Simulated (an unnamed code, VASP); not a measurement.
# What r²SCAN cost for YMn4Al8

The system is a crystal of composition YMn4Al8. A relaxation at fixed volume at the r²SCAN level (13 atoms, 8×8×8 k mesh) took 3.3 min in the unnamed code, on 8 threads of an Arm Neoverse V1.

Starting cell: 13 atoms, space group I4/mmm, edges of 6.732 Å, angles of 98.5°, 98.5° and 134.9°, 15.36 Å³ per atom. Relaxation at fixed volume, computed with the unnamed code. Further output: populations. Settings: plane waves to 500 eV with PAW; an 8×8×8 k mesh; spin-polarised. r²SCAN took 3.3 min on 8 threads of an Arm Neoverse V1. Result: no gap, net moment 10.57 μB.

The cell is the same as at the start above. Single point with forces, stress and populations, computed with VASP 6.6.1. Settings: plane waves to 520 eV with PAW (Al, Mn_pv, Y_sv); a 4×4×4 k mesh; spin-polarised; PBE. Result: no gap, pressure −4.8 GPa, largest force 0.109 eV/Å, net moment 2.00 μB.

The r²SCAN run was launched with `dft run input.yaml --threads 8 --pin off --max-ram 22528MiB --backend cpu --events-out ev --progress --plain --runs-dir out`.

Each time is the wall time of a single run on a shared host, where other jobs can slow it. The times of the unnamed code are those of a development build of December 2026. With spin, its times can include a search for a lower state. Results belong to these settings; their convergence is not shown here.
